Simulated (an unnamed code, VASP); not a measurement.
# How long does HSE06 take for ErSe?

The system is a crystal of composition ErSe. A run at the HSE06 level (2 atoms, 3×3×3 k mesh) needed 25 min in VASP, with 1 MPI rank on an Intel Xeon.

Starting cell: 2 atoms, space group Fm-3m, edges of 4.013 Å, angles of 60°, 22.84 Å³ per atom. Relaxation of cell and atoms, computed with VASP 6.6.1. Further output: populations. Settings: plane waves to 600 eV with PAW (Er, Se); an 8×8×8 k mesh; spin-polarised. revTPSS took 18 min with 1 MPI rank on an Intel Xeon Platinum 8259CL (Cascade Lake). Result: relaxed volume 23.51 Å³/atom, no gap, net moment 2.39 μB.

The starting cell is the same as at the start above. Relaxation of cell and atoms, run with the unnamed code. Settings: plane waves to 770 eV with PAW (another set); a 16×16×16 k mesh; no spin polarisation; PBE. Result: relaxed volume 23.14 Å³/atom, no gap.

Another cell: 2 atoms, space group Fm-3m, edges of 4.043 Å, angles of 60°, 23.36 Å³ per atom. Single point with populations, computed with VASP 6.6.1. Settings: plane waves to 520 eV with PAW (Er, Se); a 3×3×3 k mesh; spin-polarised. HSE06 took 25 min with 1 MPI rank on an Intel Xeon. Result: no gap, pressure 3.1 GPa, net moment 2.44 μB.

The time of HSE06 includes a first step with PBE, which took 19 s.

Each step of the HSE06 run was launched with `mpirun -np 1 vasp_std > vasp.out`.

Times are wall-clock times, each measured once on a shared host, where other jobs can slow it. The 3×3×3 mesh is coarse, and a denser one would cost more. Some runs may not have reached the lowest state. Results belong to these settings; their convergence is not shown here.
